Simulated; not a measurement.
# The cost of calculations on C6H10

C6H10 has 16 atoms, and is taken here as neutral and with spin multiplicity 1. A run at the B2PLYP/def2-TZVPPD level needed 5.0 s, on 8 threads of an Intel Xeon 6975P-C (Granite Rapids).

Neighbour distances: C–C 1.33 to 1.51 Å, C–H 1.08 to 1.10 Å. Single points, run with an electronic-structure code. Settings: def2-TZVPPD. Each run used 8 threads of an Intel Xeon 6975P-C (Granite Rapids).

| Method | Energy (hartree) | Wall time | Notes |
| --- | --- | --- | --- |
| LDA | −232.47769 | 1.0 s |  |
| PBE-D4 | −234.37791 | 1.5 s |  |
| r²SCAN-D4 | −234.54971 | 2.2 s |  |
| B3LYP-D4 | −234.72388 | 2.4 s |  |
| PBE0-D4 | −234.41470 | 1.7 s |  |
| ωB97M-V | −234.57010 | 5.3 s |  |
| B2PLYP | −234.47038 | 5.0 s | 6 frozen orbitals |

At the same numerical settings on the same kind of machine, r²SCAN-D4 took about 1.5 times as long as PBE-D4, ωB97M-V about 3.7 times and B2PLYP about 3.5 times.

The B2PLYP run was launched with `dft run input.yaml --threads 8 --pin off --max-ram 22528MiB --backend cpu --events-out ev --progress --plain --runs-dir out`.

Times are wall-clock times, each measured once on a host shared with other jobs, which makes it rough. The times of the program are those of a development build of December 2026. Unless noted, its times include a search for a lower state from other starts. Results belong to these settings; their convergence is not shown here.
